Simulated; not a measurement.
# How long does CCSD(T) take for CH6BGaS?

CH6BGaS has 10 atoms, and is taken here as neutral and with spin multiplicity 1. A run at the CCSD(T)/def2-TZVPP level (236 basis functions) finished in 61 s, on 4 threads of an Intel Xeon Platinum 8488C (Sapphire Rapids). Every run below took under five minutes.

Neighbour distances include: Ga–S 2.64 Å, Ga–C 2.11 Å, Ga–B 2.36 Å, B–S 1.86 Å. Single points, computed with an electronic-structure code. Hardware for each run: 4 threads of an Intel Xeon Platinum 8488C (Sapphire Rapids).

| Method | Basis | Energy (hartree) | Correlation energy (hartree) | HOMO–LUMO gap (eV) | Dipole (D) | Wall time | Notes |
| --- | --- | --- | --- | --- | --- | --- | --- |
| BLYP-D4 | def2-TZVPP (236 functions) | −2389.70190 | – | 4.59 | – | 1.5 s |  |
| revPBE-D4 | def2-TZVPP (236 functions) | −2389.45619 | – | 4.64 | – | 1.3 s |  |
| B97M-V | def2-TZVPP (236 functions) | −2389.21316 | – | 5.08 | – | 4.7 s |  |
| r²SCAN-D4 | def2-TZVPP (236 functions) | −2389.58747 | – | 5.06 | 0.66 | 2.8 s | also forces |
| HSE06-D4 | def2-TZVPP (236 functions) | −2389.17882 | – | 5.75 | – | 2.3 s |  |
| LC-ωPBE | def2-TZVPP (236 functions) | −2389.25452 | – | 11.17 | – | 1.8 s |  |
| PBE0-D4 | def2-TZVPP (236 functions) | −2389.19210 | – | 6.51 | – | 2.0 s |  |
| B2PLYP | def2-TZVPP (236 functions) | −2389.10131 | – | – | – | 3.7 s | 16 frozen orbitals |
| MP2 | def2-QZVPP (453 functions) | −2387.90695 | −0.98243 | – | – | 19 s | 16 frozen orbitals |
| RPA@PBE | def2-TZVPP (236 functions) | −2387.98835 | −1.18267 | – | – | 3.0 s | 16 frozen orbitals |
| CCSD(T) | def2-TZVPP (236 functions) | −2387.64435 | −0.77423 | – | – | 61 s | 16 frozen orbitals |

On like hardware and at like settings, B2PLYP/def2-TZVPP took about 2.4 times as long as BLYP-D4/def2-TZVPP, RPA@PBE/def2-TZVPP about 2.0 times and CCSD(T)/def2-TZVPP about 41 times. No ratio to BLYP-D4/def2-TZVPP is drawn for r²SCAN-D4/def2-TZVPP or MP2/def2-QZVPP, since the runs differ in settings.

The CCSD(T)/def2-TZVPP run was launched with `dft run in.yaml --threads 4 --pin off --events-out ev --progress --plain --max-ram 10444MiB`.

Each time is the wall time of a single run on a host shared with other jobs, which makes it rough. The program was a development build of December 2026, and later builds may differ in speed. Unless noted, its times include a search for a lower state from other starts. Results belong to these settings; their convergence is not shown here.
